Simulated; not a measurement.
# What PBEsol and r²SCAN cost for Ga16P15N

The system is a periodic cell of composition Ga16P15N. A run at the r²SCAN level (64 atoms, 1×1×1 shifted k mesh) took 5.7 s, on one NVIDIA GB300 GPU and 8 threads of an Arm Neoverse V2.

Cell: 64 atoms, space group P-4m2, edges of 10.759 Å, angles of 90°, 19.46 Å³ per atom. Single point with forces, populations and analysis of states, run with an electronic-structure code. Settings: plane waves to 500 eV with PAW; a 1×1×1 shifted k mesh; no spin polarisation; symmetry off. r²SCAN took 5.7 s on one NVIDIA GB300 GPU and 8 threads of an Arm Neoverse V2. Result: gap 1.67 eV, largest force 0.038 eV/Å.

Starting cell: 64 atoms, edges of 10.764 Å, angles of 90°, 19.49 Å³ per atom. Relaxation of the atoms and part of the cell, run with an electronic-structure code. Further output: populations. Settings: plane waves to 420 eV with PAW; a 1×1×1 shifted k mesh; no spin polarisation; symmetry off. PBEsol took 11 s on one NVIDIA GB300 GPU and 8 threads of an Arm Neoverse V2. Result: relaxed volume 19.46 Å³/atom, gap 1.31 eV.

The r²SCAN run was launched with `dft run in.yaml --threads 8 --pin off --max-ram 118750MiB --runs-dir r --events-out ev --progress --plain --backend cuda --devices 0,`.

Each time is the wall time of a single run on a shared host, where other jobs can slow it. Other jobs may have used the GPU too. The times of the program are those of a development build of December 2026. Gaps are read on the k mesh, which can miss the band edges. Results belong to these settings; their convergence is not shown here.
